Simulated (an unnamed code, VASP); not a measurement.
# Timings for Be2Re2Ge3P2: r²SCAN

The system is a crystal of composition Be2Re2Ge3P2. A run at the r²SCAN level (9 atoms, 8×8×4 k mesh) needed 64 s in the unnamed code, on 1 thread of an Arm Neoverse V2.

Starting cell: 9 atoms, space group P4mm, edges of 4.252, 4.252 and 7.997 Å, angles of 90°, 16.06 Å³ per atom. Relaxation of cell and atoms, computed with VASP 6.6.1. Settings: plane waves to 600 eV with PAW (Be, Ge_d, P, Re); an 8×8×4 k mesh; no spin polarisation; PBE. Result: relaxed volume 16.01 Å³/atom, no gap.

Another cell: 9 atoms, space group P4mm, edges of 4.254, 4.254 and 7.935 Å, angles of 90°, 15.95 Å³ per atom. Single point with forces and stress, computed with the unnamed code. Settings: plane waves to 500 eV with PAW; an 8×8×4 k mesh; no spin polarisation. r²SCAN took 64 s on 1 thread of an Arm Neoverse V2. Result: no gap, pressure −2.4 GPa, largest force 0.478 eV/Å.

The r²SCAN run was launched with `dft run input.yaml --threads 1 --pin off --max-ram 2560MiB --backend cpu --events-out ev --progress --plain --runs-dir out`.

Times are wall-clock times, each measured once on a host shared with other jobs, which makes it rough. The unnamed code was a development build of December 2026, and later builds may differ in speed. The results hold for the settings shown, and need not be converged.
